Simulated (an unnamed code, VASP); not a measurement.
# The cost of calculations on In13Ga3N16

The system is an interface cell of composition In13Ga3N16. A run at the HSE06 level (32 atoms, 4×4×1 k mesh) needed 38 s in the unnamed code, on one NVIDIA GB300 GPU and 8 threads of an Arm Neoverse V2.

Cell: 32 atoms, edges of 3.183, 3.183 and 47.732 Å, angles of 90°, 90° and 120°. Single points with forces, populations and analysis of states, computed with the unnamed code. Settings: a 4×4×1 k mesh; no spin polarisation. Hardware for each run: one NVIDIA GB300 GPU and 8 threads of an Arm Neoverse V2.

| Method | Basis | Gap (eV) | Largest force (eV/Å) | Wall time |
| --- | --- | --- | --- | --- |
| r²SCAN | PAW, 500 eV | none | 0.109 | 3.7 s |
| HSE06 | PAW, 420 eV | 0.01 | 0.171 | 38 s |

No cost ratio is given, since the runs differ in settings.

Another structure of this composition: 32 atoms, edges of 3.526, 3.526 and 38.220 Å, angles of 90°. Single point with forces, stress and fields on a grid, run with VASP 6.6.1. Settings: plane waves to 520 eV with PAW (Ga_d, In_d, N); a 6×6×1 k mesh; no spin polarisation. PBEsol result: gap 0.04 eV, largest force 0.022 eV/Å.

Times are wall-clock times, each measured once on a host shared with other jobs, which makes it rough. Other jobs may have used the GPU too. The unnamed code was a development build of December 2026, and later builds may differ in speed. Gaps lie between the cell's highest filled and lowest empty level on the k mesh. The 4×4×1 mesh is coarse, and a denser one would cost more. Results belong to these settings; their convergence is not shown here.
